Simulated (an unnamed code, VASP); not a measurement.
# How long does HSE06 take for AsSI?

The system is a slab of composition AsSI. A run at the HSE06 level (3 atoms, 6×6×1 k mesh) finished in 2.2 min in the unnamed code, on 4 threads of an Intel Xeon Platinum 8488C (Sapphire Rapids).

Cell: 3 atoms, edges of 3.820, 3.820 and 29.654 Å, angles of 90°, 90° and 120°. Single points with forces and stress, run with the unnamed code. Settings: no spin polarisation.

| Method | Basis | k mesh | Gap (eV) | Largest force (eV/Å) | Wall time | Hardware | Notes |
| --- | --- | --- | --- | --- | --- | --- | --- |
| PBE | PAW, 420 eV | 6×6×1 | 1.66 | 0.124 | 2.6 s | 4 threads, Arm Neoverse V2 | also fields on a grid |
| r²SCAN | PAW, 500 eV | 12×12×1 | 1.89 | 0.002 | 11 s | 4 threads, Intel Xeon Platinum 8488C (Sapphire Rapids) | also bands on a path and fields on a grid |
| HF | PAW, 420 eV | 6×6×1 | 7.12 | 0.346 | 2.5 min | 4 threads, Intel Xeon Platinum 8488C (Sapphire Rapids) | also bands on a path |
| HSE06 | PAW, 420 eV | 6×6×1 | 2.26 | 0.153 | 2.2 min | 4 threads, Intel Xeon Platinum 8488C (Sapphire Rapids) | also bands on a path and fields on a grid |
| PBE0 | PAW, 420 eV | 6×6×1 | 2.90 | 0.152 | 2.5 min | 4 threads, Intel Xeon Platinum 8488C (Sapphire Rapids) | also bands on a path and fields on a grid |

No ratio to PBE is drawn for r²SCAN, HSE06 or PBE0, since the runs differ in hardware and settings. From PBE to HSE06 the gap goes from 1.66 to 2.26 eV.

The cell is the same as above. Single points with forces and stress, computed with VASP 6.6.1. Settings: no spin polarisation.

| Method | Basis | k mesh | Gap (eV) | Largest force (eV/Å) | Hardware | Notes |
| --- | --- | --- | --- | --- | --- | --- |
| PBE | PAW (As, I, S), 400 eV | 12×12×1 | 1.67 | 0.106 | 1 MPI rank, AMD EPYC (Zen 5) |  |
| r²SCAN | PAW (As, I, S), 440 eV | 12×12×1 | 1.89 | 0.016 | 1 MPI rank, AMD EPYC (Zen 5) | also fields on a grid |
| HSE06 | PAW (As, I, S), 400 eV | 6×6×1 | 2.24 | 0.183 | 1 MPI rank, Intel Xeon Platinum 8488C (Sapphire Rapids) |  |

The starting cell is the same as above. Relaxation of the atoms and part of the cell, run with the unnamed code. Settings: plane waves to 420 eV with PAW; a 6×6×1 k mesh; no spin polarisation. HSE06 took 4.1 min on 4 threads of an Intel Xeon Platinum 8488C (Sapphire Rapids). Result: gap 2.27 eV.

Another structure of this composition, at the start: 3 atoms, edges of 3.744, 3.744 and 30.090 Å, angles of 90°, 90° and 120°. Relaxations of the atoms and part of the cell, computed with the unnamed code. Settings: a 12×12×1 k mesh; no spin polarisation. Each run used 4 threads of an Arm Neoverse V1.

| Method | Basis | Gap (eV) | Wall time |
| --- | --- | --- | --- |
| LDA | PAW, 420 eV | 0.35 | 22 s |
| r²SCAN | PAW, 500 eV | 0.72 | 39 s |

No cost ratio is given, since the runs differ in settings.

The HSE06 (unnamed code, single point) run was launched with `dft run input.yaml --threads 4 --pin off --max-ram 5529MiB --backend cpu --events-out ev --progress --plain --runs-dir out`.

Each time is the wall time of a single run on a host shared with other jobs, which makes it rough. The unnamed code was a development build of December 2026, and later builds may differ in speed. Gaps lie between the cell's highest filled and lowest empty level on the k mesh. Results belong to these settings; their convergence is not shown here.
